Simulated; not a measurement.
# How long does r²SCAN take for C5H7FS?

C5H7FS (SMILES FC1CC2CC12S) has 14 atoms, and is taken here as neutral and with spin multiplicity 1. A run at the r²SCAN-D4/def2-SVP level (137 basis functions) took 2.2 s, on 4 threads of an Arm Neoverse V1.

Neighbour distances include: C–S 1.79 Å, C–F 1.37 Å, C–C 1.50 to 1.54 Å, S–H 1.33 Å. Single points, run with an electronic-structure code. Each run used 4 threads of an Arm Neoverse V1.
- r²SCAN-D4 (def2-SVP, 137 functions; no search from other starts): 2.2 s; energy −692.18246 hartree
- HF (STO-3G, 46 functions): 0.18 s; energy −682.25962 hartree

No ratio is drawn from the two times, since the runs differ in settings.

The r²SCAN-D4/def2-SVP run was launched with `dft run input.yaml --threads 4 --pin off --max-ram 7830MiB --events-out events.jsonl --progress --plain --runs-dir runs`.

Times are wall-clock times, each measured once on a shared host, where other jobs can slow it. The program was a development build of December 2026, and later builds may differ in speed. Unless noted, its times include a search for a lower state from other starts. The results hold for the settings shown, and need not be converged.
